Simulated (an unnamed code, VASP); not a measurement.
K3AsF6: PBEsol and r²SCAN

The system is a crystal of composition K3AsF6. A relaxation of cell and atoms at the r²SCAN+rVV10 level (10 atoms, 4×4×4 k mesh) took 76 s in the unnamed code, on 4 threads of an Intel Xeon Platinum 8488C (Sapphire Rapids).

Starting cell: 10 atoms, space group R3, edges of 6.293 Å, angles of 60.7°, 17.91 Å³ per atom. Relaxation of cell and atoms, computed with the unnamed code. Settings: plane waves to 500 eV with PAW; a 4×4×4 k mesh; no spin polarisation. r²SCAN+rVV10 took 76 s on 4 threads of an Intel Xeon Platinum 8488C (Sapphire Rapids). Result: relaxed volume 17.02 Å³/atom, gap 5.54 eV.

The cell is the same as at the start above. Single point with forces and stress, run with VASP 6.6.1. Settings: plane waves to 600 eV with PAW (As, F, K_sv); a 4×4×4 k mesh; no spin polarisation; PBEsol. Result: gap 4.75 eV, pressure 0.0 GPa, largest force 0.131 eV/Å.

The r²SCAN+rVV10 run was launched with:
    dft run input.yaml --threads 4 --pin off --max-ram 4608MiB --backend cpu --events-out ev --progress --plain --runs-dir out

Each time is the wall time of a single run on a host shared with other jobs, which makes it rough. The unnamed code was a development build of December 2026, and later builds may differ in speed. Gaps are read on the k mesh, which can miss the band edges. Results belong to these settings; their convergence is not shown here.
